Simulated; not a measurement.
# SiOCl2F: results and run times by method

SiOCl2F has 5 atoms, and is taken here with a charge of +1 and with spin multiplicity 1. A run at the CCSD(T)/def2-SVP level (82 basis functions) finished in 4.2 s, on 1 thread of an Arm Neoverse V2. Every run below took under a minute.

Neighbour distances: Si–Cl 1.96 to 2.31 Å, O–Cl 1.79 Å, Si–F 1.57 Å, Si–O 1.65 Å. Single points, computed with an electronic-structure code. Settings: def2-SVP (82 functions). Hardware for each run: 1 thread of an Arm Neoverse V2.

| Method | Energy (hartree) | Correlation energy (hartree) | Wall time | Notes |
| --- | --- | --- | --- | --- |
| BLYP | −1384.14874 | – | 1.4 s |  |
| PBE | −1383.47750 | – | 1.3 s |  |
| r²SCAN | −1384.00072 | – | 4.2 s |  |
| HF | −1381.42552 | – | 0.64 s |  |
| B3LYP | −1384.19801 | – | 2.0 s |  |
| PBE0-D4 | −1383.56476 | – | 2.0 s |  |
| ωB97M-V | −1384.06681 | – | 11 s |  |
| B2PLYP | −1383.61111 | – | 3.6 s | 17 frozen orbitals |
| MP2 | −1382.15146 | −0.72594 | 1.1 s | 17 frozen orbitals |
| RPA@PBE | −1382.47949 | −1.11044 | 2.6 s | 17 frozen orbitals |
| CCSD(T) | −1382.19887 | −0.77335 | 4.2 s | 17 frozen orbitals |

On like hardware and at like settings, ωB97M-V took about 7.9 times as long as PBE, B2PLYP about 2.7 times and RPA@PBE about 2.0 times. No ratio to PBE is drawn for MP2 or CCSD(T), because of different settings or searches for a lower state. MP2 gives 94 % of the correlation energy of CCSD(T).

The CCSD(T) run was launched with `dft run molecule.yaml --threads 1 --pin off --max-ram 3480MiB --events-out events.jsonl --progress --plain --runs-dir runs`.

Times are wall-clock times, each measured once on a host shared with other jobs, which makes it rough. The times of the program are those of a development build of December 2026. Unless noted, its times include a search for a lower state from other starts. Results belong to these settings; their convergence is not shown here.
